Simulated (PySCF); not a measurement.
# Timings for CBeS2: BLYP, HSE06 and more

CBeS2 has 4 atoms, and is taken here with a charge of +2 and with spin multiplicity 1. A run at the HSE06/def2-TZVP level (124 basis functions) finished in 4.3 s in PySCF, on 1 thread of an Arm Neoverse V2.

Neighbour distances: C–S 1.50 to 1.67 Å, Be–S 1.98 Å. Single points, run with PySCF 2.14.0 (with in-house routines). Settings: def2-TZVP (124 functions); density fitting. Each one ran with 1 thread of an Arm Neoverse V2.

| Method | Energy (hartree) | HOMO–LUMO gap (eV) | Wall time |
| --- | --- | --- | --- |
| BLYP-D3(BJ) | −848.45565 | 1.82 | 3.7 s |
| M06-L | −848.44932 | 2.96 | 6.0 s |
| HSE06 | −848.12935 | 3.23 | 4.3 s |
| LC-ωPBE | −848.13044 | 8.57 | 4.1 s |
| PBE0-D3(BJ) | −848.09286 | 4.00 | 1.7 s |

At the same numerical settings on the same kind of machine, HSE06 took about 1.1 times as long as BLYP-D3(BJ). No ratio to BLYP-D3(BJ) is drawn for M06-L or PBE0-D3(BJ), because of different settings or a very short run.

Each time is the wall time of a single run on a host shared with other jobs, which makes it rough. The results hold for the settings shown, and need not be converged.
